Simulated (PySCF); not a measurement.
# HfN6H18 at 4 levels of theory: results, times and hardware

HfN6H18 has 25 atoms, and is taken here with a charge of +4 and with spin multiplicity 1. A run at the r²SCAN level (206 basis functions) needed 73 s in PySCF, on 4 threads of an Intel Xeon Platinum 8259CL (Cascade Lake), building on an earlier run.

Neighbour distances: Hf–N 2.34 Å, N–H 1.04 to 1.05 Å. Single points with forces, run with PySCF 2.14.0. Settings: Hf def2-SVP with ECP60, N def2-SVP, H def2-SVP (206 functions); density fitting; started from an earlier run. Each one ran with 4 threads of an Intel Xeon Platinum 8259CL (Cascade Lake).
- BP86: 45 s; energy −385.70099 hartree, HOMO–LUMO gap 5.27 eV
- revPBE: 44 s; energy −385.56132 hartree, HOMO–LUMO gap 5.35 eV
- r²SCAN: 73 s; energy −385.44918 hartree, HOMO–LUMO gap 5.91 eV
- HF: 13 s; energy −383.00591 hartree, HOMO–LUMO gap 15.68 eV

No ratio to BP86 is drawn for r²SCAN, because of a start from an earlier run.

The r²SCAN run was launched with `OMP_NUM_THREADS=4 python run.py`.

Each time is the wall time of a single run on a shared host, where other jobs can slow it. The results hold for the settings shown, and need not be converged.
